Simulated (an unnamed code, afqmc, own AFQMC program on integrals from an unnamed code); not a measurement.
# Timings for AlSiH4: PBE, CCSDT(Q) and more

AlSiH4 has 6 atoms, and is taken here as neutral and with spin multiplicity 2. A run at the CCSDT(Q)/cc-pVDZ level (56 basis functions) took 27 s in the unnamed code, on 1 thread of an Intel Xeon Platinum 8581C (Emerald Rapids).

Neighbour distances: Al–Si 2.48 Å, Si–H 1.49 Å, Al–H 1.60 Å. Single points, computed with the unnamed code. Each run used 1 thread of an Intel Xeon Platinum 8581C (Emerald Rapids).

| Method | Basis | Energy (hartree) | Correlation energy (hartree) | Wall time | Notes |
| --- | --- | --- | --- | --- | --- |
| LDA | cc-pVDZ (56 functions) | −531.98369 | – | 0.54 s | unrestricted |
| PBE | cc-pVDZ (56 functions) | −533.95521 | – | 0.96 s | unrestricted |
| r²SCAN | cc-pVDZ (56 functions) | −534.19588 | – | 2.2 s | unrestricted |
| HF | cc-pVDZ (56 functions) | −533.12732 | – | 0.57 s | unrestricted |
| B3LYP | cc-pVDZ (56 functions) | −534.29982 | – | 1.4 s | unrestricted |
| PBE0 | cc-pVDZ (56 functions) | −534.01499 | – | 1.4 s | unrestricted |
| ωB97M-V | cc-pVDZ (56 functions) | −534.19406 | – | 5.5 s | unrestricted |
| B2PLYP | cc-pVDZ (56 functions) | −533.99687 | – | 1.6 s | 10 frozen orbitals; unrestricted |
| RPA@PBE | cc-pVDZ (56 functions) | −533.45080 | −0.34557 | 2.1 s | 10 frozen orbitals; unrestricted |
| SC-NEVPT2(9,9) | cc-pVDZ (56 functions) | −533.27868 | – | 6.5 s | frozen core; restricted open-shell |
| CCSD(T) | cc-pVDZ (56 functions) | −533.32691 | −0.19959 | 2.0 s | 10 frozen orbitals; unrestricted |
| CCSDT | 6-31G* (46 functions) | −533.25257 | −0.15745 | 12 s | 10 frozen orbitals; unrestricted |
| CCSDT(Q) | cc-pVDZ (56 functions) | −533.32822 | −0.20090 | 27 s | 10 frozen orbitals; unrestricted |

No ratio to PBE/cc-pVDZ is drawn for the higher levels, because of different settings or searches for a lower state. CCSDT(Q)/cc-pVDZ lies 1.31 millihartree below CCSD(T)/cc-pVDZ.

The geometry is the same as above. Single point, computed with afqmc (an in-house AFQMC program). Settings: 6-31G (34 functions); unrestricted; 11 correlated electrons; integrals made beforehand. AFQMC/HF (phaseless, with the HF trial state; statistical error 1.12 millihartree) result: energy −533.15291 hartree.

Another geometry was used too. Neighbour distances: Al–Si 2.47 Å, Si–H 1.47 to 1.60 Å, Al–H 1.59 Å. The geometry need not be a minimum. Single points, run with the unnamed code. Settings: cc-pVDZ (56 functions); unrestricted. Hardware for each run: 1 thread of an Intel Xeon Platinum 8581C (Emerald Rapids).

| Method | Energy (hartree) | Correlation energy (hartree) | Wall time | Notes |
| --- | --- | --- | --- | --- |
| PBE | −533.95185 | – | 0.99 s |  |
| MP2 | −533.27565 | −0.15377 | 2.7 s | 10 frozen orbitals; also forces |

The CCSDT(Q)/cc-pVDZ run was launched with `dft run in.yaml --threads 1 --pin off --events-out ev --progress --plain --max-ram 2393MiB`.

Each time is the wall time of a single run on a host shared with other jobs, which makes it rough. The times of the unnamed code are those of a development build of December 2026. Unless noted, its times include a search for a lower state from other starts. Results belong to these settings; their convergence is not shown here.
